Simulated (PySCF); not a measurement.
# The cost of calculations on C6H6O2S

C6H6O2S (SMILES CC(=O)Oc1cccs1) has 15 atoms, and is taken here as neutral and with spin multiplicity 1. An NMR calculation at the PBE0/pcSseg-1 level (190 basis functions) needed 30 s in PySCF, on 1 thread of an Arm Neoverse V1. Every run below took under a minute.

Neighbour distances: C–S 1.72 to 1.74 Å, C–O 1.20 to 1.37 Å, C–C 1.35 to 1.50 Å, C–H 1.07 to 1.09 Å. NMR calculations, computed with PySCF 2.14.0 (with in-house routines). Settings: density fitting. Each one ran with 1 thread of an Arm Neoverse V1.

| Method | Basis | Mean C shielding (ppm) | Mean H shielding (ppm) | HOMO–LUMO gap (eV) | Wall time | Notes |
| --- | --- | --- | --- | --- | --- | --- |
| PBE0 | pcSseg-1 (190 functions) | 65.1 | 26.98 | 5.96 | 30 s | also field gradients |
| ωB97X-D | 6-31++G** (202 functions) | 83.7 | 27.19 | 9.40 | 41 s |  |

No ratio is drawn from the two times, since the runs differ in settings.

Times are wall-clock times, each measured once on a host shared with other jobs, which makes it rough. The results hold for the settings shown, and need not be converged.
